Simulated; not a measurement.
# C2H5Cl2In at 5 levels of theory: results, times and hardware

C2H5Cl2In (SMILES C[CH2][In]([Cl])[Cl]) has 10 atoms, and is taken here as neutral and with spin multiplicity 3, which need not be its ground state. A run at the RPA@HF/def2-TZVPD level (267 basis functions) took 2.8 min, on 2 threads of an AMD EPYC 7R13 (Zen 3). Every run below took under five minutes.

Neighbour distances: In–Cl 2.32 to 2.33 Å, In–C 2.14 Å, C–C 1.52 Å, C–H 1.09 Å. Single points, computed with an electronic-structure code. Settings: unrestricted. Each one ran with 2 threads of an AMD EPYC 7R13 (Zen 3).
- RPA@HF (def2-TZVPD, 267 functions; 16 frozen orbitals; core potential): 2.8 min; energy −1187.97485 hartree, correlation energy −1.12154 hartree
- CCSD (STO-3G, 60 functions; 30 frozen orbitals): 37 s; energy −6669.90885 hartree, correlation energy −0.17144 hartree

No ratio is drawn from the two times, since the runs differ in settings. A busy host probably lengthened the run of CCSD/STO-3G.

Another geometry was used too. Neighbour distances: In–Cl 2.35 Å, In–C 2.16 Å, C–C 1.52 Å, C–H 1.10 Å. Single points, computed with an electronic-structure code. Settings: def2-TZVP (216 functions); unrestricted; no search from other starts; core potential. Each one ran with 4 threads of an Arm Neoverse V2.
- PBE-D4 (started from an earlier run): 4.9 s; energy −1189.28986 hartree
- r²SCAN-D4 (started from an earlier run): 15 s; energy −1189.72911 hartree
- PBE0-D4: 13 s; energy −1189.36391 hartree

No ratio to PBE-D4 is drawn for r²SCAN-D4 or PBE0-D4, because of different settings or a start from an earlier run.

The RPA@HF/def2-TZVPD run was launched with `dft run in.yaml --threads 2 --pin off --events-out ev --progress --plain --max-ram 32768MiB --backend cpu`.

Times are wall-clock times, each measured once on a host shared with other jobs, which makes it rough. The times of the program are those of a development build of December 2026. Unless noted, its times include a search for a lower state from other starts. Results belong to these settings; their convergence is not shown here.
